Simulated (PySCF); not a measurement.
# What B97-D and PBE0 cost for C7H9O2

C7H9O2 (SMILES O=C([O-])C=CC1CCC1) has 18 atoms, and is taken here with a charge of −1 and with spin multiplicity 1. An NMR calculation at the PBE0/pcSseg-1 level (198 basis functions) needed 31 s in PySCF, on 1 thread of an Arm Neoverse V1. Every run below took under five minutes.

Neighbour distances: C–O 1.24 Å, C–C 1.32 to 1.55 Å, C–H 1.08 to 1.09 Å. NMR calculations, computed with PySCF 2.14.0 (with in-house routines). Settings: density fitting. Hardware for each run: 1 thread of an Arm Neoverse V1.
- B97-D (ANO-RCC-VDZP, 171 functions): 2.7 min; mean C shielding 107.0 ppm, mean H shielding 28.84 ppm, HOMO–LUMO gap 1.93 eV
- PBE0 (pcSseg-1, 198 functions; also field gradients): 31 s; mean C shielding 104.5 ppm, mean H shielding 28.87 ppm, HOMO–LUMO gap 5.18 eV

No ratio is drawn from the two times, since the runs differ in settings.

Times are wall-clock times, each measured once on a host shared with other jobs, which makes it rough. The results hold for the settings shown, and need not be converged.
